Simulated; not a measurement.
# CH3F3OSi: results and run times by method

CH3F3OSi has 9 atoms, and is taken here with a charge of +1 and with spin multiplicity 2. A run at the r²SCAN50/aug-pcseg-2 level (349 basis functions) needed 37 s, on 4 threads of an Intel Xeon Platinum 8488C (Sapphire Rapids). Every run below took under a minute.

Neighbour distances: Si–F 1.57 Å, Si–O 1.60 Å, C–O 1.42 Å, C–H 1.09 Å. Single points with forces, computed with an electronic-structure code. Settings: restricted open-shell. Hardware for each run: 4 threads of an Intel Xeon Platinum 8488C (Sapphire Rapids).

| Method | Basis | Energy (hartree) | Wall time |
| --- | --- | --- | --- |
| r²SCAN-D3(BJ)-ATM | 6-31++G** (130 functions) | −703.74797 | 11 s |
| r²SCAN50 | aug-pcseg-2 (349 functions) | −703.83713 | 37 s |

No ratio is drawn from the two times, since the runs differ in settings.

The r²SCAN50/aug-pcseg-2 run was launched with `dft run in.yaml --threads 4 --pin off --events-out ev --progress --plain --max-ram 10444MiB`.

Times are wall-clock times, each measured once on a host shared with other jobs, which makes it rough. The program was a development build of December 2026, and later builds may differ in speed. Unless noted, its times include a search for a lower state from other starts. The results hold for the settings shown, and need not be converged.
